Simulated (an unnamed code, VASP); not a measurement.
# CuF2 at 4 levels of theory: results, times and hardware

The system is a crystal of composition CuF2. A run at the HSE06 level (3 atoms, 6×6×6 k mesh) finished in 80 s in the unnamed code, on one NVIDIA H100 GPU and 2 threads of an AMD EPYC 7R13 (Zen 3).

Cell: 3 atoms, space group P4/mmm, edges of 3.747, 3.747 and 3.607 Å, angles of 90°, 16.88 Å³ per atom. Single points with forces and stress, run with the unnamed code. Settings: no spin polarisation.

| Method | Basis | k mesh | Gap (eV) | Pressure (GPa) | Wall time | Hardware | Notes |
| --- | --- | --- | --- | --- | --- | --- | --- |
| PBE | PAW, 420 eV | 7×7×7 | none | 0.2 | 1.7 s | 2 threads, Intel Xeon at 2.7 GHz | also fields on a grid |
| r²SCAN | PAW, 500 eV | 7×7×7 | none | −3.3 | 3.2 s | 2 threads, AMD EPYC 7R43 (Zen 3) |  |
| HSE06 | PAW, 420 eV | 6×6×6 | none | −1.8 | 80 s | 1 × NVIDIA H100 + 2 threads, AMD EPYC 7R13 (Zen 3) | also bands on a path and fields on a grid |
| PBE0 | PAW, 420 eV | 6×6×6 | none | −2.0 | 34 s | 1 × NVIDIA H100 + 2 threads, AMD EPYC 7R13 (Zen 3) |  |

No ratio to PBE is drawn for r²SCAN, HSE06 or PBE0, since the runs differ in hardware and settings.

The cell is the same as above. Single points with forces and stress, computed with VASP 6.6.1.

| Method | Basis | k mesh | Gap (eV) | Pressure (GPa) | Net moment (μB) | Hardware | Notes |
| --- | --- | --- | --- | --- | --- | --- | --- |
| PBE | PAW (Cu, F), 600 eV | 4×4×4 | none | 0.5 | 0.13 | 1 MPI rank, Intel Xeon Platinum 8259CL (Cascade Lake) | spin-polarised; also populations |
| r²SCAN | PAW (Cu, F), 660 eV | 6×6×7 | none | −2.9 | – | 1 MPI rank, Intel Xeon | no spin polarisation |
| PBE0 | PAW (Cu, F), 520 eV | 4×4×4 | none | −1.6 | – | 1 MPI rank, Intel Xeon | no spin polarisation |

Each step of the PBE0 (VASP) run was launched with `mpirun -np 1 vasp_std > vasp.out`.

Each time is the wall time of a single run on a host shared with other jobs, which makes it rough. Other jobs may have used the GPU too. The times of the unnamed code are those of a development build of December 2026. The results hold for the settings shown, and need not be converged.
